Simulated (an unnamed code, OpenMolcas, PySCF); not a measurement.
# Timings for C2H9NSi: PBE, CCSD(T) and more

C2H9NSi (SMILES CN(C)[SiH3]) has 13 atoms, and is taken here as neutral and with spin multiplicity 1. A run at the CCSD(T)/def2-TZVPP level (261 basis functions) took 70 s in the unnamed code, on 4 threads of an Intel Xeon Platinum 8581C (Emerald Rapids).

Neighbour distances: Si–N 1.72 Å, C–N 1.44 Å, Si–H 1.49 to 1.50 Å, C–H 1.09 to 1.10 Å. Single points, computed with the unnamed code. Each one ran with 4 threads of an Intel Xeon Platinum 8581C (Emerald Rapids).

| Method | Basis | Energy (hartree) | Correlation energy (hartree) | HOMO–LUMO gap (eV) | Dipole (D) | Wall time | Notes |
| --- | --- | --- | --- | --- | --- | --- | --- |
| LDA | def2-TZVPP (261 functions) | −423.52805 | – | 4.63 | – | 0.90 s |  |
| revPBE-D4 | def2-TZVPP (261 functions) | −425.85406 | – | 4.90 | – | 1.3 s |  |
| B97M-V | def2-TZVPP (261 functions) | −425.84991 | – | 5.37 | – | 4.3 s |  |
| r²SCAN-D4 | def2-TZVPP (261 functions) | −425.82189 | – | 5.51 | 1.03 | 2.4 s | also forces |
| HSE06-D4 | def2-TZVPP (261 functions) | −425.63409 | – | 6.18 | – | 2.0 s |  |
| PBE0-D4 | def2-TZVPP (261 functions) | −425.64976 | – | 6.96 | – | 2.3 s |  |
| ωB97X-V | def2-TZVPP (261 functions) | −425.84866 | – | 11.28 | – | 5.0 s |  |
| B2PLYP | def2-TZVPP (261 functions) | −425.68655 | – | – | – | 3.2 s | 8 frozen orbitals |
| MP2 | def2-QZVPP (511 functions) | −425.18377 | −0.74473 | – | – | 16 s | 8 frozen orbitals |
| RPA@PBE | def2-TZVPP (261 functions) | −425.58790 | −1.21310 | – | – | 3.4 s | 8 frozen orbitals |
| CCSD(T) | def2-TZVPP (261 functions) | −425.20102 | −0.77812 | – | – | 70 s | 8 frozen orbitals |

With matching settings and hardware, B2PLYP/def2-TZVPP took about 2.5 times as long as revPBE-D4/def2-TZVPP, RPA@PBE/def2-TZVPP about 2.6 times and CCSD(T)/def2-TZVPP about 53 times. No ratio to revPBE-D4/def2-TZVPP is drawn for r²SCAN-D4/def2-TZVPP or MP2/def2-QZVPP, since the runs differ in settings.

Neighbour distances: Si–N 1.72 Å, C–N 1.44 Å, Si–H 1.49 to 1.50 Å, C–H 1.09 to 1.10 Å. Single points, run with PySCF 2.14.0.

| Method | Basis | Energy (hartree) | Correlation energy (hartree) | HOMO–LUMO gap (eV) | Dipole (D) | Notes |
| --- | --- | --- | --- | --- | --- | --- |
| PBE | 6-31G* (78 functions) | −425.49587 | – | 5.04 | 0.98 |  |
| r²SCAN | 6-31G* (78 functions) | −425.72533 | – | 5.76 | 0.99 |  |
| PBE0 | 6-31G* (78 functions) | −425.55378 | – | 7.27 | 0.97 |  |
| B2PLYP | 6-31G* (78 functions) | −425.53381 | – | – | – | 8 frozen orbitals |
| MP2 | cc-pVDZ (105 functions) | −424.92514 | −0.56763 | – | – | 8 frozen orbitals; also forces |
| CCSD(T) | 6-31G* (78 functions) | −424.90207 | −0.56965 | – | – | 8 frozen orbitals |

The geometry is the same as just above. Single points, computed with OpenMolcas 26.06. Settings: 6-31G* (78 functions). Each one ran with 1 thread of an AMD EPYC 7R43 (Zen 3).

| Method | Energy (hartree) | Correlation energy (hartree) | HOMO–LUMO gap (eV) | Dipole (D) | Notes |
| --- | --- | --- | --- | --- | --- |
| PBE | −425.49587 | – | 5.04 | 0.98 | also forces |
| r²SCAN | −425.72534 | – | 5.76 | 0.99 | also forces |
| HF | −424.33242 | – | 13.81 | 0.95 | also forces |
| B3LYP | −425.86969 | – | 6.84 | 0.94 | also forces |
| B2PLYP | −425.53381 | – | – | – | 8 frozen orbitals |
| MP2 | −424.83385 | −0.50144 | – | – | 8 frozen orbitals |
| CCSD(T) | −424.90207 | −0.56965 | – | – | 8 frozen orbitals |

MP2 gives 88 % of the correlation energy of CCSD(T).

Neighbour distances: Si–N 1.72 Å, C–N 1.44 Å, Si–H 1.49 to 1.50 Å, C–H 1.09 to 1.10 Å. The geometry need not be a minimum. Single points, computed with the unnamed code.

| Method | Basis | Energy (hartree) | Correlation energy (hartree) | Wall time | Hardware | Notes |
| --- | --- | --- | --- | --- | --- | --- |
| PBE-D4 | def2-TZVPP (261 functions) | −425.59832 | – | 1.5 s | 4 threads, AMD EPYC 7R13 (Zen 3) |  |
| MP2 | def2-QZVPP (511 functions) | −425.18377 | −0.74473 | 2.9 s | 1 × NVIDIA H100 + 4 threads, AMD EPYC 7R13 (Zen 3) | 8 frozen orbitals |
| CCSD(T) | def2-TZVPP (261 functions) | −425.20102 | −0.77812 | 3.9 s | 1 × NVIDIA H100 + 4 threads, AMD EPYC 7R13 (Zen 3) | 8 frozen orbitals |

No ratio to PBE-D4/def2-TZVPP is drawn for MP2/def2-QZVPP or CCSD(T)/def2-TZVPP, since the runs differ in hardware or settings.

The CCSD(T)/def2-TZVPP (CPU) run was launched with `dft run in.yaml --threads 4 --pin off --events-out ev --progress --plain --max-ram 10444MiB`.

Times are wall-clock times, each measured once on a host shared with other jobs, which makes it rough. Other jobs may have used the GPU too. The unnamed code was a development build of December 2026, and later builds may differ in speed. Unless noted, its times include a search for a lower state from other starts. The results hold for the settings shown, and need not be converged.
